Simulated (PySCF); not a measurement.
# C5H8F4O: results and run times by method

C5H8F4O (SMILES CCOCC(F)C(F)(F)F) has 18 atoms, and is taken here as neutral and with spin multiplicity 1. An NMR calculation at the PBE0/pcSseg-1 level (210 basis functions) needed 87 s in PySCF, on 1 thread of an Intel Xeon at 2.5 GHz. Every run below took under five minutes.

Neighbour distances: C–F 1.33 to 1.37 Å, C–O 1.39 to 1.41 Å, C–C 1.51 to 1.52 Å, C–H 1.10 to 1.11 Å. NMR calculations, computed with PySCF 2.14.0 (with in-house routines). Settings: pcSseg-1 (210 functions); density fitting. Each one ran with 1 thread of an Intel Xeon at 2.5 GHz.
- CAM-B3LYP: 2.1 min; mean C shielding 108.2 ppm, mean H shielding 28.53 ppm, HOMO–LUMO gap 11.46 eV
- PBE0 (continuum solvent, chloroform): 87 s; mean C shielding 111.4 ppm, mean H shielding 28.37 ppm, HOMO–LUMO gap 9.21 eV

No cost ratio is given, since the runs differ in settings.

Times are wall-clock times, each measured once on a host shared with other jobs, which makes it rough. Results belong to these settings; their convergence is not shown here.
